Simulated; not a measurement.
# C5H8ClN2: results and run times by method

C5H8ClN2 (SMILES Cc1c[nH]c(Cl)[n+]1C) has 16 atoms, and is taken here with a charge of +1 and with spin multiplicity 1. A run at the CCSD(T)/def2-SVP level (156 basis functions) took 36 s, on 4 threads of an Arm Neoverse V2.

Neighbour distances include: C–Cl 1.67 Å, C–N 1.33 to 1.46 Å, C–C 1.37 to 1.48 Å, N–H 1.02 Å. Single points, computed with an electronic-structure code. Each run used 4 threads of an Arm Neoverse V2.

| Method | Basis | Energy (hartree) | Correlation energy (hartree) | Wall time | Notes |
| --- | --- | --- | --- | --- | --- |
| MP2 | def2-TZVPP (371 functions) | −763.71130 | −1.40378 | 9.3 s | 12 frozen orbitals |
| CCSD(T) | def2-SVP (156 functions) | −763.05157 | −1.23645 | 36 s | 12 frozen orbitals |

No cost ratio is given, since the runs differ in settings.

Another geometry was used too. Neighbour distances include: C–Cl 1.69 Å, C–N 1.34 to 1.44 Å, C–C 1.36 to 1.48 Å, N–H 1.01 Å. Single point, run with an electronic-structure code. Settings: def2-SVP (156 functions); no search from other starts. r²SCAN-D4 took 1.6 s on 4 threads of an Arm Neoverse V2. Result: energy −764.25872 hartree.

The CCSD(T)/def2-SVP run was launched with `dft run input.yaml --threads 4 --pin off --max-ram 7830MiB --events-out events.jsonl --progress --plain --runs-dir runs`.

Times are wall-clock times, each measured once on a host shared with other jobs, which makes it rough. The program was a development build of December 2026, and later builds may differ in speed. Unless noted, its times include a search for a lower state from other starts. Results belong to these settings; their convergence is not shown here.
